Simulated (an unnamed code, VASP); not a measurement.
What PBEsol and HSE06 cost for Zn2Ga3AlO8

The system is a periodic cell of composition Zn2Ga3AlO8. A run at the HSE06 level (56 atoms, 1×1×1 shifted k mesh) took 17 min in VASP, with 4 MPI ranks on an Intel Xeon Platinum 8259CL (Cascade Lake).

Cell: 56 atoms, space group Cm, edges of 8.278 Å, angles of 90°, 10.13 Å³ per atom. Single points with forces and stress, run with VASP 6.6.1. Settings: plane waves to 520 eV with PAW (Al, Ga_d, O, Zn); a 1×1×1 shifted k mesh; no spin polarisation; symmetry off.

Method  Gap (eV)  Pressure (GPa)  Largest force (eV/Å)  Wall time  Hardware                                                Notes
PBEsol  3.97      0.7             0.035                 52 min     1 MPI rank, Intel Xeon Platinum 8259CL (Cascade Lake)   also fields on a grid
HSE06   5.86      0.0             0.271                 17 min     4 MPI ranks, Intel Xeon Platinum 8259CL (Cascade Lake)  PRECFOCK = Fast

No cost ratio is given, since the runs differ in hardware and settings. From PBEsol to HSE06 the gap goes from 3.97 to 5.86 eV. The time of HSE06 includes a first step with PBE, which took 2.7 min.

The cell is the same as above. Single point with forces, populations and analysis of states, computed with the unnamed code. Settings: plane waves to 420 eV with PAW; a 1×1×1 shifted k mesh; no spin polarisation; symmetry off. HSE06 result: gap 5.85 eV, largest force 0.280 eV/Å.

Each step of the HSE06 (VASP) run was launched with:
    mpirun -np 4 vasp_std > vasp.out

Each time is the wall time of a single run on a host shared with other jobs, which makes it rough. Gaps are read on the k mesh, which can miss the band edges. The 1×1×1 mesh is coarse, and a denser one would cost more. The results hold for the settings shown, and need not be converged.
